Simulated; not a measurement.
# Si72N97: results and run times by method

The system is a supercell of composition Si72N97 with a charge of −2 per cell. A run at the HSE06 level (169 atoms, 1×1×1 shifted k mesh) needed 2.2 min, on one NVIDIA GB200 GPU and 8 threads of an Arm Neoverse V2.

Cell: 169 atoms, edges of 15.249, 15.249 and 8.731 Å, angles of 90°, 90° and 120°, 10.40 Å³ per atom. Single points with forces, populations and analysis of states, run with an electronic-structure code. Settings: a 1×1×1 shifted k mesh; spin-polarised; symmetry off.

| Method | Basis | Gap (eV) | Largest force (eV/Å) | Net moment (μB) | Wall time | Hardware |
| --- | --- | --- | --- | --- | --- | --- |
| PBE | PAW, 420 eV | 1.45 | 0.183 | 1.00 | 18 s | 1 × NVIDIA H100 + 4 threads, AMD EPYC 7R13 (Zen 3) |
| r²SCAN | PAW, 500 eV | 2.31 | 0.355 | 1.00 | 28 s | 1 × NVIDIA H100 + 4 threads, AMD EPYC 7R13 (Zen 3) |
| HSE06 | PAW, 420 eV | 3.37 | 0.399 | 1.00 | 2.2 min | 1 × NVIDIA GB200 + 8 threads, Arm Neoverse V2 |

No ratio to PBE is drawn for r²SCAN or HSE06, since the runs differ in hardware or settings. The gap is 1.92 eV wider with HSE06 than with PBE.

The HSE06 run was launched with `dft run in.yaml --threads 8 --pin off --max-ram 118750MiB --runs-dir r --events-out ev --progress --plain --backend cuda --devices 0, --max-vram 170GiB`.

Times are wall-clock times, each measured once on a shared host, where other jobs can slow it. Other jobs may have used the GPU too. The program was a development build of December 2026, and later builds may differ in speed. With spin, its times can include a search for a lower state. Gaps lie between the cell's highest filled and lowest empty level on the k mesh. The 1×1×1 mesh is coarse, and a denser one would cost more. The results hold for the settings shown, and need not be converged.
